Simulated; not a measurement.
# B3H6 at 4 levels of theory: results, times and hardware

B3H6 has 9 atoms, and is taken here with a charge of +1 and with spin multiplicity 1. A run at the CCSD(T)/def2-TZVPP level (177 basis functions) took 9.5 s, on 4 threads of an Arm Neoverse V1, building on an earlier run. Every run below took under ten seconds.

Neighbour distances: B–B 1.61 to 1.74 Å, B–H 1.19 to 1.25 Å. Single points, run with an electronic-structure code. Each one ran with 4 threads of an Arm Neoverse V1.

| Method | Basis | Energy (hartree) | Correlation energy (hartree) | HOMO–LUMO gap (eV) | Wall time | Notes |
| --- | --- | --- | --- | --- | --- | --- |
| PBE-D4 | def2-TZVP (129 functions) | −77.64866 | – | 3.72 | 0.70 s | no search from other starts; started from an earlier run |
| r²SCAN-D4 | def2-TZVP (129 functions) | −77.73007 | – | 4.28 | 1.4 s | no search from other starts; started from an earlier run |
| PBE0-D4 | def2-TZVP (129 functions) | −77.67195 | – | 6.00 | 0.80 s |  |
| CCSD(T) | def2-TZVPP (177 functions) | −77.55874 | −0.37632 | – | 9.5 s | 3 frozen orbitals; no search from other starts; started from an earlier run |

No ratio to PBE-D4/def2-TZVP is drawn for r²SCAN-D4/def2-TZVP, PBE0-D4/def2-TZVP or CCSD(T)/def2-TZVPP, because of different settings or a start from an earlier run.

The CCSD(T)/def2-TZVPP run was launched with `dft run in.yaml --threads 4 --pin off --events-out ev --progress --plain --max-ram 3916MiB`.

Each time is the wall time of a single run on a shared host, where other jobs can slow it. The program was a development build of December 2026, and later builds may differ in speed. Unless noted, its times include a search for a lower state from other starts. The results hold for the settings shown, and need not be converged.
